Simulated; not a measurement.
# How long does HSE06 take for ZrSnO4?

The system is a crystal of composition ZrSnO4. A run at the HSE06 level (12 atoms, 4×4×4 k mesh) finished in 1.7 min, on one NVIDIA H100 GPU and 2 threads of an AMD EPYC 7R13 (Zen 3). Every run below took under five minutes.

Cell: 12 atoms, space group Pc, edges of 5.160, 5.027 and 5.488 Å, angles of 90°, 94.9° and 90°, 11.82 Å³ per atom. Single points with forces, stress and bands on a path, run with an electronic-structure code. Settings: no spin polarisation. Each run used one NVIDIA H100 GPU and 2 threads of an AMD EPYC 7R13 (Zen 3).
- PBE (plane waves to 420 eV with PAW; 6×6×6 mesh): 6.5 s; gap 3.14 eV, pressure 5.8 GPa, largest force 0.263 eV/Å
- r²SCAN (plane waves to 500 eV with PAW; 6×6×6 mesh; also fields on a grid): 6.3 s; gap 3.75 eV, pressure 0.0 GPa, largest force 0.006 eV/Å
- HSE06 (plane waves to 420 eV with PAW; 4×4×4 mesh): 1.7 min; gap 4.79 eV, pressure −2.0 GPa, largest force 0.132 eV/Å
- PBE0 (plane waves to 420 eV with PAW; 4×4×4 mesh; also fields on a grid): 73 s; gap 5.54 eV, pressure −2.1 GPa, largest force 0.127 eV/Å

No ratio to PBE is drawn for r²SCAN, HSE06 or PBE0, since the runs differ in settings.

Starting cell: 12 atoms, space group Pc, edges of 5.208, 5.066 and 5.556 Å, angles of 90°, 94.8° and 90°, 12.17 Å³ per atom. Relaxation of cell and atoms, computed with an electronic-structure code. Settings: plane waves to 500 eV with PAW; a 4×4×4 k mesh; no spin polarisation. r²SCAN took 21 s on one NVIDIA H100 GPU and 2 threads of an AMD EPYC 7R13 (Zen 3). Result: relaxed volume 11.82 Å³/atom, gap 3.75 eV.

Times are wall-clock times, each measured once on a host shared with other jobs, which makes it rough. Other jobs may have used the GPU too. The program was a development build of December 2026, and later builds may differ in speed. Gaps are read on the k mesh, which can miss the band edges. Results belong to these settings; their convergence is not shown here.
